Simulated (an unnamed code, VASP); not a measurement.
# Timings for CsMgF3: PBE, HSE06 and more

The system is a crystal of composition CsMgF3. A run at the HSE06 level (5 atoms, 4×4×4 k mesh) finished in 29 s in the unnamed code, on 4 threads of an Intel Xeon at 2.5 GHz (Skylake/Cascade Lake).

Cell: 5 atoms, space group Pm-3m, edges of 4.193 Å, angles of 90°, 14.75 Å³ per atom. Single points with forces and stress, run with the unnamed code. Settings: no spin polarisation.

| Method | Basis | k mesh | Gap (eV) | Pressure (GPa) | Wall time | Hardware | Notes |
| --- | --- | --- | --- | --- | --- | --- | --- |
| PBE | PAW, 420 eV | 4×4×4 | 7.01 | 3.0 | 0.56 s | 4 threads, Arm Neoverse V2 |  |
| PBEsol | PAW, 420 eV | 4×4×4 | 6.82 | −0.6 | 1.7 s | 4 threads, Intel Xeon at 2.5 GHz (Skylake/Cascade Lake) |  |
| r²SCAN | PAW, 500 eV | 6×6×6 | 8.00 | 0.0 | 3.1 s | 4 threads, AMD EPYC 7R43 (Zen 3) | also bands on a path |
| HSE06 | PAW, 420 eV | 4×4×4 | 9.09 | 0.8 | 29 s | 4 threads, Intel Xeon at 2.5 GHz (Skylake/Cascade Lake) |  |
| PBE0 | PAW, 420 eV | 4×4×4 | 9.84 | 0.7 | 17 s | 4 threads, Intel Xeon Platinum 8488C (Sapphire Rapids) | also bands on a path |

On like hardware and at like settings, HSE06 took about 17 times as long as PBEsol. No ratio to PBEsol is drawn for r²SCAN or PBE0, since the runs differ in hardware and settings. From PBE to HSE06 the gap goes from 7.01 to 9.09 eV.

Starting cell: 5 atoms, space group Pm-3m, edges of 4.252 Å, angles of 90°, 15.38 Å³ per atom. Relaxations of cell and atoms, run with VASP 6.6.1. Settings: plane waves to 600 eV with PAW (Cs_sv, F, Mg); a 6×6×6 k mesh; no spin polarisation.

| Method | Relaxed volume (Å³/atom) | Gap (eV) |
| --- | --- | --- |
| PBEsol | 14.52 | 6.89 |
| r²SCAN | 14.64 | 8.00 |

The cell relaxes to 14.64 Å³ per atom with r²SCAN, against 14.52 with PBEsol.

The HSE06 run was launched with `dft run input.yaml --threads 4 --pin off --max-ram 4608MiB --backend cpu --events-out ev --progress --plain --runs-dir out`.

Each time is the wall time of a single run on a shared host, where other jobs can slow it. The unnamed code was a development build of December 2026, and later builds may differ in speed. Gaps are read on the k mesh, which can miss the band edges. Results belong to these settings; their convergence is not shown here.
